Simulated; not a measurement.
# How long does PBE0 take for C2H9GeN?

C2H9GeN has 13 atoms, and is taken here with a charge of +1 and with spin multiplicity 2. A run at the PBE0-D4/def2-TZVP level (195 basis functions) needed 4.7 s, on 4 threads of an Arm Neoverse V1, building on an earlier run. Every run below took under ten seconds.

Neighbour distances include: Ge–N 1.84 Å, Ge–C 1.95 Å, C–N 1.44 Å, Ge–H 1.54 to 1.55 Å. Single points, run with an electronic-structure code. Settings: def2-TZVP (195 functions); unrestricted; no search from other starts; started from an earlier run. Hardware for each run: 4 threads of an Arm Neoverse V1.

| Method | Energy (hartree) | Wall time |
| --- | --- | --- |
| PBE-D4 | −2212.62709 | 3.2 s |
| r²SCAN-D4 | −2213.03432 | 7.0 s |
| PBE0-D4 | −2212.69988 | 4.7 s |

No ratio to PBE-D4 is drawn for r²SCAN-D4 or PBE0-D4, because of a start from an earlier run.

The PBE0-D4 run was launched with `dft run in.yaml --threads 4 --pin off --events-out ev --progress --plain --max-ram 3916MiB`.

Times are wall-clock times, each measured once on a shared host, where other jobs can slow it. The program was a development build of December 2026, and later builds may differ in speed. The results hold for the settings shown, and need not be converged.
